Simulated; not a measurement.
# Timings for ScB15N16: PBE, HSE06 and more

The system is a supercell of composition ScB15N16 with a charge of +1 per cell. A run at the HSE06 level (32 atoms, 1×1×1 shifted k mesh) finished in 13 s, on 8 threads of an Intel Xeon 6975P-C (Granite Rapids), building on an earlier run. Every run below took under a minute.

Cell: 32 atoms, edges of 6.277 Å, angles of 109.5°, 5.95 Å³ per atom. Single points with forces, computed with an electronic-structure code. Settings: a 1×1×1 shifted k mesh; spin-polarised; total moment held. Each run used 8 threads of an Intel Xeon 6975P-C (Granite Rapids).

| Method | Basis | Gap (eV) | Largest force (eV/Å) | Net moment (μB) | Wall time | Notes |
| --- | --- | --- | --- | --- | --- | --- |
| PBE | PAW (an earlier set), 550 eV | 0.42 | 0.023 | 1.00 | 1.6 s |  |
| r²SCAN | PAW (an earlier set), 500 eV | 0.55 | 0.135 | 1.00 | 3.3 s |  |
| HSE06 | PAW (an earlier set), 420 eV | 1.31 | 0.168 | 1.00 | 13 s | started from an earlier run; also populations, field gradients and analysis of states |

No ratio to PBE is drawn for r²SCAN or HSE06, since the runs differ in settings. At one k point in this cell, the results of HSE06 may be off.

The HSE06 run was launched with `dft run input.yaml --threads 8 --pin off --max-ram 19783MiB --backend cpu --events-out ev --progress --plain --runs-dir out`.

Each time is the wall time of a single run on a host shared with other jobs, which makes it rough. The program was a development build of December 2026, and later builds may differ in speed. With spin, its times can include a search for a lower state. Gaps lie between the cell's highest filled and lowest empty level on the k mesh. The 1×1×1 mesh is coarse, and a denser one would cost more. The results hold for the settings shown, and need not be converged.
